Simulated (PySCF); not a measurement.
# The cost of calculations on C4H3N

C4H3N (SMILES C1=C[CH]C=[N+]=1) has 8 atoms, and is taken here with a charge of +1 and with spin multiplicity 2. A run at the PBE0-D3(BJ)/def2-TZVP level (173 basis functions) needed 17 s in PySCF, on 1 thread of an Arm Neoverse N1. Every run below took under a minute.

Neighbour distances: C–N 1.21 to 1.44 Å, C–C 1.39 to 1.46 Å, C–H 1.09 Å. Single points, computed with PySCF 2.14.0 (with in-house routines). Settings: def2-TZVP (173 functions); unrestricted; density fitting.

| Method | Energy (hartree) | Wall time | Hardware |
| --- | --- | --- | --- |
| CAM-B3LYP-D3(BJ) | −208.45864 | 22 s | 1 thread, Arm Neoverse N1 |
| PBE0-D3(BJ) | −208.32720 | 17 s | 1 thread, Arm Neoverse N1 |
| ωB97X-D3(BJ) | −208.64877 | 16 s | 1 thread, Arm Neoverse V1 |

No ratio to CAM-B3LYP-D3(BJ) is drawn for ωB97X-D3(BJ), since the runs differ in hardware.

Each time is the wall time of a single run on a host shared with other jobs, which makes it rough. Results belong to these settings; their convergence is not shown here.
